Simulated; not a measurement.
# Timings for C4H6FNSi: HF and r²SCAN

C4H6FNSi (SMILES N[SiH]1C=CC(F)=C1) has 13 atoms, and is taken here as neutral and with spin multiplicity 1. A run at the r²SCAN-D4/def2-SVP level (132 basis functions) needed 2.6 s, on 2 threads of an Intel Xeon Platinum 8375C (Ice Lake). Every run below took under ten seconds.

Neighbour distances include: Si–N 1.72 Å, Si–C 1.89 Å, C–F 1.35 Å, C–C 1.33 to 1.46 Å. Single points, computed with an electronic-structure code. Each one ran with 2 threads of an Intel Xeon Platinum 8375C (Ice Lake).

| Method | Basis | Energy (hartree) | HOMO–LUMO gap (eV) | Wall time | Notes |
| --- | --- | --- | --- | --- | --- |
| r²SCAN-D4 | def2-SVP (132 functions) | −599.59760 | 3.39 | 2.6 s | no search from other starts |
| HF | STO-3G (45 functions) | −590.46405 | – | 0.42 s |  |

No ratio is drawn from the two times, since the runs differ in settings.

The r²SCAN-D4/def2-SVP run was launched with `dft run input.yaml --threads 2 --pin off --max-ram 5220MiB --events-out events.jsonl --progress --plain --runs-dir runs`.

Times are wall-clock times, each measured once on a shared host, where other jobs can slow it. The program was a development build of December 2026, and later builds may differ in speed. Unless noted, its times include a search for a lower state from other starts. Results belong to these settings; their convergence is not shown here.
